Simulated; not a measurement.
C2H5AlLi: results and run times by method

C2H5AlLi (SMILES [LiH][Al]1[CH2][CH2]1) has 9 atoms, and is taken here as neutral and with spin multiplicity 2. A run at the r²SCAN-D4/def2-SVP level (80 basis functions) needed 3.0 s, on 2 threads of an Intel Xeon at 2.7 GHz. Every run below took under ten seconds.

Neighbour distances include: Al–C 2.16 to 2.17 Å, Li–Al 2.60 Å, C–C 1.45 Å, C–H 1.08 to 1.09 Å. Single points, computed with an electronic-structure code. Settings: unrestricted. Hardware for each run: 2 threads of an Intel Xeon at 2.7 GHz.

Method     Basis                    Energy (hartree)  Wall time  Notes
r²SCAN-D4  def2-SVP (80 functions)  −328.81655        3.0 s      no search from other starts
HF         STO-3G (29 functions)    −323.97512        0.64 s

No cost ratio is given, since the runs differ in settings.

The r²SCAN-D4/def2-SVP run was launched with:
    dft run input.yaml --threads 2 --pin off --max-ram 4350MiB --events-out events.jsonl --progress --plain --runs-dir runs

Each time is the wall time of a single run on a shared host, where other jobs can slow it. The program was a development build of December 2026, and later builds may differ in speed. Unless noted, its times include a search for a lower state from other starts. Results belong to these settings; their convergence is not shown here.
